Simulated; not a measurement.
# The cost of calculations on CF2OZn

CF2OZn (SMILES F[C+](F)[O][Zn]) has 5 atoms, and is taken here with a charge of +1 and with spin multiplicity 2. A run at the CCSD(T)/def2-SVP level (87 basis functions) needed 59 s, on 1 thread of an Arm Neoverse V1.

Neighbour distances: Zn–O 2.09 Å, C–F 1.28 Å, C–O 1.21 Å. Single points, run with an electronic-structure code. Settings: unrestricted. Each run used 1 thread of an Arm Neoverse V1.

| Method | Basis | Energy (hartree) | Correlation energy (hartree) | Wall time | Notes |
| --- | --- | --- | --- | --- | --- |
| PBE0 | def2-TZVPD (208 functions) | −2091.69840 | – | 21 s | also forces |
| MP2 | def2-TZVPP (188 functions) | −2090.95892 | −1.64677 | 12 s | 9 frozen orbitals |
| CCSD(T) | def2-SVP (87 functions) | −2089.68759 | −1.00303 | 59 s | 9 frozen orbitals |

No ratio to PBE0/def2-TZVPD is drawn for MP2/def2-TZVPP or CCSD(T)/def2-SVP, since the runs differ in settings.

Another geometry was used too. Neighbour distances: Zn–O 2.11 Å, C–F 1.27 to 1.28 Å, C–O 1.20 Å. Single point, run with an electronic-structure code. Settings: def2-SVP (87 functions); unrestricted; no search from other starts. r²SCAN-D4 took 5.4 s on 1 thread of an Arm Neoverse V1. Result: energy −2091.46932 hartree.

The CCSD(T)/def2-SVP run was launched with `dft run input.yaml --threads 1 --pin off --max-ram 2610MiB --events-out events.jsonl --progress --plain --runs-dir runs`.

Times are wall-clock times, each measured once on a host shared with other jobs, which makes it rough. The program was a development build of December 2026, and later builds may differ in speed. Unless noted, its times include a search for a lower state from other starts. Results belong to these settings; their convergence is not shown here.
